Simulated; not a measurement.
# How long does PBE-QIDH take for C10H12CuF6O6?

C10H12CuF6O6 has 35 atoms, and is taken here with a charge of +1 and with spin multiplicity 3, which need not be its ground state. A run at the PBE-QIDH/def2-TZVP level (799 basis functions) took 22 s, on one NVIDIA H100 GPU and 2 threads of an AMD EPYC 7R13 (Zen 3), building on an earlier run. Every run below took under a minute.

Neighbour distances include: Cu–O 1.97 to 2.21 Å, C–F 1.35 Å, C–O 1.27 to 1.28 Å, C–C 1.40 to 1.55 Å. No bond of normal length joins C10H10CuF6O5 and H2O, which come within 1.60 Å. Single points, run with an electronic-structure code. Settings: def2-TZVP (799 functions); unrestricted; no search from other starts; density fitting. Hardware for each run: one NVIDIA H100 GPU and 2 threads of an AMD EPYC 7R13 (Zen 3).
- PBE-D4 (started from an earlier run): 17 s; energy −3077.92972 hartree
- PBE0-D4: 19 s; energy −3077.89711 hartree
- PBE-QIDH (31 frozen orbitals; started from an earlier run): 22 s; energy −3077.34770 hartree

No ratio to PBE-D4 is drawn for PBE0-D4 or PBE-QIDH, because of different settings or a start from an earlier run.

The PBE-QIDH run was launched with `dft run in.yaml --threads 2 --pin off --events-out ev --progress --plain --max-ram 32768MiB --backend cuda --devices 0, --max-vram 18GiB`.

Times are wall-clock times, each measured once on a host shared with other jobs, which makes it rough. Other jobs may have used the GPU too. The times of the program are those of a development build of December 2026. The results hold for the settings shown, and need not be converged.
